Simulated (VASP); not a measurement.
The cost of calculations on CaGeP2O8

The system is a periodic cell of composition CaGeP2O8. A run at the r²SCAN level (24 atoms, 5×5×3 k mesh) took 7.2 min in VASP, on one NVIDIA H100 GPU and 4 MPI ranks on an AMD EPYC 7R13 (Zen 3).

Cell: 24 atoms, space group C2/c, edges of 8.380, 8.380 and 7.840 Å, angles of 115.4°, 115.4° and 35.9°, 12.01 Å³ per atom. Single points with forces, stress and field gradients, run with VASP 6.6.1. Settings: a 5×5×3 k mesh; no spin polarisation.

Method  Basis                            Gap (eV)  Pressure (GPa)  Largest force (eV/Å)  Wall time  Hardware
RPBE    PAW (Ca_sv, Ge_d, O, P), 520 eV  4.01      3.7             0.263                 17 min     1 MPI rank, Intel Xeon 6975P-C (Granite Rapids)
r²SCAN  PAW (Ca_sv, Ge_d, O, P), 580 eV  4.57      −6.6            0.610                 7.2 min    1 × NVIDIA H100 + 4 MPI ranks, AMD EPYC 7R13 (Zen 3)

No ratio is drawn from the two times, since the runs differ in hardware and settings. The time of r²SCAN includes a first step with PBE, which took 3.4 min. A busy host probably lengthened the runs of RPBE and r²SCAN.

Each step of the r²SCAN run was launched with:
    mpirun -np 4 vasp_std > vasp.out

Each time is the wall time of a single run on a host shared with other jobs, which makes it rough. Other jobs may have used the GPU too. Gaps are read on the k mesh, which can miss the band edges. Results belong to these settings; their convergence is not shown here.
